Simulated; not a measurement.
Si3C3N8: results and run times by method

The system is a crystal of composition Si3C3N8. A run at the HSE06 level (14 atoms, 4×6×4 k mesh) finished in 2.7 min, on one NVIDIA H100 GPU and 2 threads of an AMD EPYC 7R13 (Zen 3). Every run below took under five minutes.

Cell: 14 atoms, space group Pm, edges of 7.119, 2.711 and 6.959 Å, angles of 90°, 120° and 90°, 8.31 Å³ per atom. Single points with forces, stress and bands on a path, run with an electronic-structure code. Settings: no spin polarisation. Each run used one NVIDIA H100 GPU and 2 threads of an AMD EPYC 7R13 (Zen 3).

Method  Basis        k mesh  Gap (eV)  Pressure (GPa)  Largest force (eV/Å)  Wall time  Notes
PBE     PAW, 420 eV  4×10×4  2.14      5.7             0.375                 21 s
r²SCAN  PAW, 500 eV  4×10×4  2.53      0.0             0.004                 23 s       also fields on a grid
HSE06   PAW, 420 eV  4×6×4   3.64      −3.2            0.331                 2.7 min
PBE0    PAW, 420 eV  4×6×4   4.41      −3.4            0.330                 88 s       also fields on a grid

No ratio to PBE is drawn for r²SCAN, HSE06 or PBE0, since the runs differ in settings.

Starting cell: 14 atoms, space group Pm, edges of 7.176, 2.730 and 6.990 Å, angles of 90°, 120.1° and 90°, 8.46 Å³ per atom. Relaxation of cell and atoms, run with an electronic-structure code. Settings: plane waves to 500 eV with PAW; a 4×8×4 k mesh; no spin polarisation. r²SCAN took 53 s on one NVIDIA H100 GPU and 2 threads of an AMD EPYC 7R13 (Zen 3). Result: relaxed volume 8.31 Å³/atom, gap 2.53 eV.

Times are wall-clock times, each measured once on a shared host, where other jobs can slow it. Other jobs may have used the GPU too. The program was a development build of December 2026, and later builds may differ in speed. Gaps are read on the k mesh, which can miss the band edges. The results hold for the settings shown, and need not be converged.
